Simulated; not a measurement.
# Ag13Cu3O8: results and run times by method

The system is a periodic cell of composition Ag13Cu3O8. A run at the HSE06 level (48 atoms, 1×1×1 k mesh) took 15 s, on one NVIDIA GB200 GPU and 8 threads of an Arm Neoverse V2. Every run below took under a minute.

Cell: 48 atoms, space group P1, edges of 9.225 Å, angles of 90°, 16.36 Å³ per atom. Single point with forces, populations and analysis of states, computed with an electronic-structure code. Settings: plane waves to 420 eV with PAW; a 1×1×1 k mesh; no spin polarisation. HSE06 took 15 s on one NVIDIA GB200 GPU and 8 threads of an Arm Neoverse V2. Result: gap 1.32 eV, largest force 0.167 eV/Å.

Starting cell: 48 atoms, space group P1, edges of 9.231 Å, angles of 90°, 16.38 Å³ per atom. Relaxation of the atoms and part of the cell, run with an electronic-structure code. Further output: populations. Settings: plane waves to 420 eV with PAW; a 1×1×1 shifted k mesh; no spin polarisation; symmetry off. PBEsol took 7.3 s on one NVIDIA GB200 GPU and 8 threads of an Arm Neoverse V2. Result: relaxed volume 16.36 Å³/atom, gap 0.69 eV.

The HSE06 run was launched with `dft run in.yaml --threads 8 --pin off --max-ram 118750MiB --runs-dir r --events-out ev --progress --plain --backend cuda --devices 0, --max-vram 170GiB`.

Each time is the wall time of a single run on a host shared with other jobs, which makes it rough. Other jobs may have used the GPU too. The program was a development build of December 2026, and later builds may differ in speed. Gaps are read on the k mesh, which can miss the band edges. The results hold for the settings shown, and need not be converged.
